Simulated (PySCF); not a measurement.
Timings for C6H14S: X3LYP and PBE0

C6H14S (SMILES CCC(C)(C)SC) has 21 atoms, and is taken here as neutral and with spin multiplicity 1. An NMR calculation at the PBE0/def2-SVP level (172 basis functions) finished in 63 s in PySCF, on 1 thread of an AMD EPYC 7571. Every run below took under five minutes.

Neighbour distances: C–S 1.81 to 1.86 Å, C–C 1.52 to 1.53 Å, C–H 1.09 Å. NMR calculations, run with PySCF 2.14.0 (with in-house routines). Settings: density fitting. Each run used 1 thread of an AMD EPYC 7571.

Method  Basis                     Mean C shielding (ppm)  Mean H shielding (ppm)  HOMO–LUMO gap (eV)  Wall time  Notes
PBE0    def2-SVP (172 functions)  169.5                   30.41                   7.80                63 s       continuum solvent, acetone
X3LYP   6-31G (95 functions)      168.7                   31.55                   7.63                29 s

No ratio is drawn from the two times, since the runs differ in settings.

Times are wall-clock times, each measured once on a shared host, where other jobs can slow it. The results hold for the settings shown, and need not be converged.
